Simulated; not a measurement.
# What r²SCAN and CCSD(T) cost for C4H4O2Se

C4H4O2Se (SMILES Cc1c[se]c(=O)o1) has 11 atoms, and is taken here as neutral and with spin multiplicity 1. A run at the CCSD(T)/def2-SVP level (136 basis functions) finished in 30 s, on 4 threads of an Arm Neoverse V1. Every run below took under a minute.

Neighbour distances: C–Se 1.88 to 1.93 Å, C–O 1.19 to 1.37 Å, C–C 1.34 to 1.48 Å, C–H 1.09 to 1.10 Å. Single points, run with an electronic-structure code. Each run used 4 threads of an Arm Neoverse V1.
- MP2 (def2-TZVPP, 290 functions; 15 frozen orbitals): 7.5 s; energy −2704.84571 hartree, correlation energy −1.36691 hartree
- CCSD(T) (def2-SVP, 136 functions; 15 frozen orbitals): 30 s; energy −2704.01205 hartree, correlation energy −1.18923 hartree

No ratio is drawn from the two times, since the runs differ in settings.

Another geometry was used too. Neighbour distances: C–Se 1.88 to 1.94 Å, C–O 1.19 to 1.37 Å, C–C 1.34 to 1.49 Å, C–H 1.07 to 1.09 Å. Single point, run with an electronic-structure code. Settings: def2-SVP (136 functions); no search from other starts. r²SCAN-D4 took 1.9 s on 4 threads of an Arm Neoverse V1. Result: energy −2706.14293 hartree.

The CCSD(T)/def2-SVP run was launched with `dft run input.yaml --threads 4 --pin off --max-ram 7830MiB --events-out events.jsonl --progress --plain --runs-dir runs`.

Each time is the wall time of a single run on a host shared with other jobs, which makes it rough. The program was a development build of December 2026, and later builds may differ in speed. Unless noted, its times include a search for a lower state from other starts. Results belong to these settings; their convergence is not shown here.
